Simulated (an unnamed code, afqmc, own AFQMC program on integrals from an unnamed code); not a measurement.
# What PBE and CCSD(T) cost for HfOF2

HfOF2 has 4 atoms, and is taken here as neutral and with spin multiplicity 3, which need not be its ground state. A run at the CCSD(T)/def2-QZVPP level (252 basis functions) took 2.4 min in the unnamed code, on one NVIDIA H100 GPU and 1 thread of an AMD EPYC 7R13 (Zen 3). Every run below took under ten minutes.

Neighbour distances: Hf–F 1.93 Å, Hf–O 1.75 Å. Single points, run with the unnamed code. Settings: unrestricted; core potential. Hardware for each run: one NVIDIA H100 GPU and 1 thread of an AMD EPYC 7R13 (Zen 3).

| Method | Basis | Energy (hartree) | Correlation energy (hartree) | Wall time | Notes |
| --- | --- | --- | --- | --- | --- |
| PBE | def2-TZVP (133 functions) | −322.88252 | – | 11 s |  |
| r²SCAN | def2-TZVP (133 functions) | −323.03444 | – | 6.5 s |  |
| B3LYP | def2-TZVP (133 functions) | −323.13926 | – | 14 s |  |
| PBE0 | def2-TZVP (133 functions) | −322.83785 | – | 11 s |  |
| ωB97M-V | def2-TZVP (133 functions) | −322.97367 | – | 17 s |  |
| B2PLYP | def2-TZVP (133 functions) | −322.80223 | – | 12 s | 7 frozen orbitals |
| CCSD(T) | def2-TZVPP (149 functions) | −322.27520 | −0.81371 | 43 s | 7 frozen orbitals |
| CCSD(T) | def2-QZVPP (252 functions) | −322.35777 | −0.88248 | 2.4 min | 7 frozen orbitals |

No ratio to PBE/def2-TZVP is drawn for the higher levels, because of different settings or searches for a lower state.

The geometry is the same as above. Single point, computed with afqmc (an in-house AFQMC program). Settings: def2-SVP (74 functions); unrestricted; 24 correlated electrons; integrals made beforehand. AFQMC/CISD (phaseless, with the CISD trial state; statistical error 0.26 millihartree) on one NVIDIA H100 GPU and 2 threads of an AMD EPYC 7R13 (Zen 3): energy −321.70506 hartree.

The CCSD(T)/def2-QZVPP run was launched with `dft run in.yaml --threads 1 --pin off --events-out ev --progress --plain --max-ram 24576MiB --backend cuda --devices 0, --max-vram 18GiB`.

Times are wall-clock times, each measured once on a shared host, where other jobs can slow it. Other jobs may have used the GPU too. The times of the unnamed code are those of a development build of December 2026. Unless noted, its times include a search for a lower state from other starts. Results belong to these settings; their convergence is not shown here.
